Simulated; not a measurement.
What PBE and r²SCAN cost for Cu3In

The system is a crystal of composition Cu3In. A relaxation of cell and atoms at the r²SCAN level (4 atoms, 6×6×6 k mesh) finished in 6.5 s, on 2 threads of an Intel Xeon 6975P-C (Granite Rapids). Every run below took under a minute.

Starting cell: 4 atoms, space group Fm-3m, edges of 4.199 Å, angles of 60°, 13.09 Å³ per atom. Relaxation of cell and atoms, computed with an electronic-structure code. Settings: plane waves to 500 eV with PAW; a 6×6×6 k mesh; no spin polarisation. r²SCAN took 6.5 s on 2 threads of an Intel Xeon 6975P-C (Granite Rapids). Result: relaxed volume 13.81 Å³/atom, no gap.

Another cell: 4 atoms, space group Fm-3m, edges of 4.338 Å, angles of 60°, 14.43 Å³ per atom. Single point with forces, stress, bands on a path, DOS, Bader charges, populations and fields on a grid, run with an electronic-structure code. Settings: plane waves to 420 eV with PAW; a 14×14×14 k mesh; no spin polarisation. PBE took 50 s on 1 thread of an Arm Neoverse V2. Result: no gap, pressure 0.0 GPa.

The r²SCAN run was launched with:
    dft run input.yaml --threads 2 --pin off --max-ram 5120MiB --backend cpu --events-out ev --progress --plain --runs-dir out

Each time is the wall time of a single run on a shared host, where other jobs can slow it. The times of the program are those of a development build of December 2026. Results belong to these settings; their convergence is not shown here.
